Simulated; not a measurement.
# The cost of calculations on Be3Se3

Be3Se3 has 6 atoms, and is taken here as neutral and with spin multiplicity 3, which need not be its ground state. A run at the PBE0-D4/def2-TZVPD level (237 basis functions) finished in 85 s, on 4 threads of an Arm Neoverse V2.

Neighbour distances: Be–Se 2.08 Å, Be–Be 2.22 Å. Single points, run with an electronic-structure code. Settings: def2-TZVPD (237 functions); unrestricted; no search from other starts. Each one ran with 4 threads of an Arm Neoverse V2.

| Method | Energy (hartree) | Wall time | Notes |
| --- | --- | --- | --- |
| PBE-D4 | −7247.91419 | 10 s | started from an earlier run |
| BHLYP-D4 | −7249.02007 | 93 s | started from an earlier run |
| PBE0-D4 | −7248.15076 | 85 s |  |

No ratio to PBE-D4 is drawn for BHLYP-D4 or PBE0-D4, because of different settings or a start from an earlier run.

The PBE0-D4 run was launched with `dft run in.yaml --threads 4 --pin off --events-out ev --progress --plain --max-ram 4787MiB`.

Each time is the wall time of a single run on a host shared with other jobs, which makes it rough. The program was a development build of December 2026, and later builds may differ in speed. Results belong to these settings; their convergence is not shown here.
